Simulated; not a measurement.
# The cost of calculations on Sn9H15

Sn9H15 has 24 atoms, and is taken here with a charge of +1 and with spin multiplicity 1. A run at the PBE0-D4/def2-TZVP level (540 basis functions) needed 9.0 s, on one NVIDIA H100 GPU and 2 threads of an AMD EPYC 7R13 (Zen 3).

Neighbour distances: Sn–Sn 2.81 to 2.84 Å, Sn–H 1.73 to 1.75 Å. Single points, run with an electronic-structure code. Settings: def2-TZVP (540 functions); no search from other starts; density fitting; core potential. Each run used one NVIDIA H100 GPU and 2 threads of an AMD EPYC 7R13 (Zen 3).
- PBE-D4 (started from an earlier run): 15 s; energy −1937.56782 hartree, HOMO–LUMO gap 0.92 eV
- B97M-V (started from an earlier run): 12 s; energy −1937.58600 hartree, HOMO–LUMO gap 1.03 eV
- PBE0-D4: 9.0 s; energy −1937.66271 hartree, HOMO–LUMO gap 2.12 eV

No ratio to PBE-D4 is drawn for B97M-V or PBE0-D4, because of different settings or a start from an earlier run. A busy host probably lengthened the runs of PBE-D4 and PBE0-D4.

The PBE0-D4 run was launched with `dft run in.yaml --threads 2 --pin off --events-out ev --progress --plain --max-ram 32768MiB --backend cuda --devices 0, --max-vram 18GiB`.

Times are wall-clock times, each measured once on a host shared with other jobs, which makes it rough. Other jobs may have used the GPU too. The times of the program are those of a development build of December 2026. The results hold for the settings shown, and need not be converged.
